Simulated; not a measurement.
# The cost of calculations on C4F9O3S

C4F9O3S (SMILES O=S(=O)([O-])C(F)(F)C(F)(F)C(F)(F)C(F)(F)F) has 17 atoms, and is taken here with a charge of −1 and with spin multiplicity 1. A run at the PBE0-D4/def2-SVPD level (383 basis functions) needed 27 s, on 4 threads of an Arm Neoverse V2, building on an earlier run.

Neighbour distances: S–O 1.48 Å, C–S 1.88 Å, C–F 1.33 to 1.37 Å, C–C 1.54 to 1.55 Å. Single points, computed with an electronic-structure code. Settings: no search from other starts. Hardware for each run: 4 threads of an Arm Neoverse V2.
- PBE-D4 (def2-SVPD, 383 functions; started from an earlier run): 12 s; energy −1672.54605 hartree, HOMO–LUMO gap 4.43 eV
- r²SCAN-D4 (def2-SVP, 242 functions; started from an earlier run; also forces): 11 s; energy −1673.21872 hartree, HOMO–LUMO gap 5.15 eV
- HF (6-31G, 157 functions): 1.8 s; energy −1667.77299 hartree, HOMO–LUMO gap 16.10 eV
- B3LYP-D4 (6-31G, 157 functions): 4.6 s; energy −1674.29835 hartree, HOMO–LUMO gap 6.69 eV
- PBE0-D4 (def2-SVPD, 383 functions; started from an earlier run): 27 s; energy −1672.53607 hartree, HOMO–LUMO gap 6.96 eV

At the same numerical settings on the same kind of machine, B3LYP-D4/6-31G took about 2.5 times as long as HF/6-31G. No ratio to HF/6-31G is drawn for PBE0-D4/def2-SVPD, since the runs differ in settings.

The PBE0-D4/def2-SVPD run was launched with `dft run in.yaml --threads 4 --pin off --events-out ev --progress --plain --max-ram 6963MiB`.

Each time is the wall time of a single run on a host shared with other jobs, which makes it rough. The times of the program are those of a development build of December 2026. The results hold for the settings shown, and need not be converged.
